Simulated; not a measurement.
# What PBE and CCSD(T) cost for C3H6GeO

C3H6GeO (SMILES C=[C]([GeH3])C=O) has 11 atoms, and is taken here as neutral and with spin multiplicity 1. A run at the CCSD(T)/def2-TZVPP level (256 basis functions) needed 2.4 min, on 4 threads of an Intel Xeon Platinum 8488C (Sapphire Rapids). Every run below took under five minutes.

Neighbour distances include: Ge–C 1.95 Å, C–O 1.21 Å, C–C 1.33 to 1.47 Å, Ge–H 1.53 to 1.54 Å. Single points, run with an electronic-structure code. Each run used 4 threads of an Intel Xeon Platinum 8488C (Sapphire Rapids).

| Method | Basis | Energy (hartree) | Correlation energy (hartree) | HOMO–LUMO gap (eV) | Dipole (D) | Wall time | Notes |
| --- | --- | --- | --- | --- | --- | --- | --- |
| PBE-D4 | def2-TZVPP (256 functions) | −2269.64321 | – | 3.05 | 2.88 | 1.9 s | also forces |
| r²SCAN-D4 | def2-TZVPP (256 functions) | −2270.07276 | – | 3.50 | 3.02 | 3.0 s | also forces |
| PBE0-D4 | def2-TZVPP (256 functions) | −2269.70647 | – | 5.66 | – | 2.4 s |  |
| ωB97M-V | def2-TZVPP (256 functions) | −2269.99139 | – | 10.26 | 3.04 | 8.5 s | also forces |
| ωB97X-V | def2-TZVPP (256 functions) | −2269.93838 | – | 10.40 | – | 6.0 s |  |
| B2PLYP | def2-TZVPP (256 functions) | −2269.66552 | – | – | – | 4.8 s | 13 frozen orbitals |
| MP2 | def2-QZVPP (497 functions) | −2268.69521 | −1.27846 | – | – | 26 s | 13 frozen orbitals |
| CCSD(T) | def2-TZVPP (256 functions) | −2268.40623 | −1.03989 | – | – | 2.4 min | 13 frozen orbitals |

On like hardware and at like settings, r²SCAN-D4/def2-TZVPP took about 1.6 times as long as PBE-D4/def2-TZVPP, and ωB97M-V/def2-TZVPP about 4.6 times. No ratio to PBE-D4/def2-TZVPP is drawn for the other higher levels, since the runs differ in settings.

The CCSD(T)/def2-TZVPP run was launched with `dft run in.yaml --threads 4 --pin off --events-out ev --progress --plain --max-ram 10444MiB`.

Each time is the wall time of a single run on a host shared with other jobs, which makes it rough. The times of the program are those of a development build of December 2026. Unless noted, its times include a search for a lower state from other starts. The results hold for the settings shown, and need not be converged.
